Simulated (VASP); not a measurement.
Timings for Zn8O7: PBE and HSE06

The system is a periodic cell of composition Zn8O7. A run at the HSE06 level (15 atoms, 1×1×1 k mesh) needed 5.6 min in VASP, with 1 MPI rank on an AMD EPYC 7R13 (Zen 3).

Cell: 15 atoms, space group P1, edges of 6.500, 6.500 and 5.210 Å, angles of 90°, 90° and 120°, 12.71 Å³ per atom. Single points with forces and stress, computed with VASP 6.6.1. Settings: plane waves to 520 eV with PAW (O, Zn); a 1×1×1 k mesh; no spin polarisation. Hardware for each run: 1 MPI rank on an AMD EPYC 7R13 (Zen 3).

Method  Pressure (GPa)  Largest force (eV/Å)  Wall time  Notes
PBE     3.2             1.302                 98 s
HSE06   −1.8            1.242                 5.6 min    PRECFOCK = Fast

On like hardware and at like settings, HSE06 took about 3.4 times as long as PBE. The forces show that the atoms are well away from equilibrium. The time of HSE06 includes a first step with PBE, which took 74 s.

Each step of the HSE06 run was launched with:
    mpirun -np 1 vasp_gam > vasp.out

Each time is the wall time of a single run on a host shared with other jobs, which makes it rough. The 1×1×1 mesh is coarse, and a denser one would cost more. Results belong to these settings; their convergence is not shown here.
